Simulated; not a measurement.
The cost of calculations on AlGeH5

AlGeH5 has 7 atoms, and is taken here with a charge of +1 and with spin multiplicity 2. A run at the CCSDT(Q)/cc-pVDZ level (70 basis functions) took 71 s, on 1 thread of an Arm Neoverse V2. Every run below took under five minutes.

Neighbour distances: Al–Ge 2.48 Å, Ge–H 1.54 Å, Al–H 1.59 Å. Single points, run with an electronic-structure code. Settings: cc-pVDZ (70 functions). Hardware for each run: 1 thread of an Arm Neoverse V2.

Method         Energy (hartree)  Correlation energy (hartree)  Wall time  Notes
PBE            −2321.55349       –                             11 s       unrestricted
r²SCAN         −2321.97609       –                             13 s       unrestricted
HF             −2319.80327       –                             2.1 s      unrestricted
B3LYP          −2322.09241       –                             4.6 s      unrestricted
PBE0           −2321.63607       –                             4.8 s      unrestricted
ωB97M-V        −2321.85969       –                             20 s       unrestricted
PBE-QIDH       −2321.14938       –                             6.0 s      19 frozen orbitals; unrestricted
RPA@PBE        −2320.12420       −0.35809                      14 s       19 frozen orbitals; unrestricted
MRCISD+Q(9,9)  −2320.00340       –                             13 s       frozen core; restricted open-shell
CCSD(T)        −2320.00271       −0.19944                      8.5 s      19 frozen orbitals; unrestricted
CCSDT(Q)       −2320.00408       −0.20081                      71 s       19 frozen orbitals; unrestricted

No ratio to PBE is drawn for the higher levels, because of different settings or searches for a lower state. CCSDT(Q) lies 1.37 millihartree below CCSD(T).

The CCSDT(Q) run was launched with:
    dft run in.yaml --threads 1 --pin off --events-out ev --progress --plain --max-ram 2393MiB

Times are wall-clock times, each measured once on a shared host, where other jobs can slow it. The program was a development build of December 2026, and later builds may differ in speed. Unless noted, its times include a search for a lower state from other starts. The results hold for the settings shown, and need not be converged.
